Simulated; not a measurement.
# Timings for Si2HO: HF and r²SCAN

Si2HO (SMILES O=[Si]=[Si-2].[H+]) has 4 atoms, and is taken here with a charge of −1 and with spin multiplicity 1. A run at the r²SCAN-D4/def2-SVPD level (79 basis functions) needed 5.7 s, on 1 thread of an AMD EPYC (Zen 3). Every run below took under ten seconds.

Neighbour distances: Si–Si 2.26 Å, Si–O 1.56 Å. No bond of normal length joins Si2O and H, which come within 2.01 Å. Single points, computed with an electronic-structure code. Hardware for each run: 1 thread of an AMD EPYC (Zen 3).

| Method | Basis | Energy (hartree) | Wall time | Notes |
| --- | --- | --- | --- | --- |
| r²SCAN-D4 | def2-SVPD (79 functions) | −654.41245 | 5.7 s | no search from other starts |
| HF | STO-3G (24 functions) | −645.20873 | 0.44 s |  |

No cost ratio is given, since the runs differ in settings.

The r²SCAN-D4/def2-SVPD run was launched with `dft run input.yaml --threads 1 --pin off --max-ram 2610MiB --events-out events.jsonl --progress --plain --runs-dir runs`.

Times are wall-clock times, each measured once on a shared host, where other jobs can slow it. The program was a development build of December 2026, and later builds may differ in speed. Unless noted, its times include a search for a lower state from other starts. The results hold for the settings shown, and need not be converged.
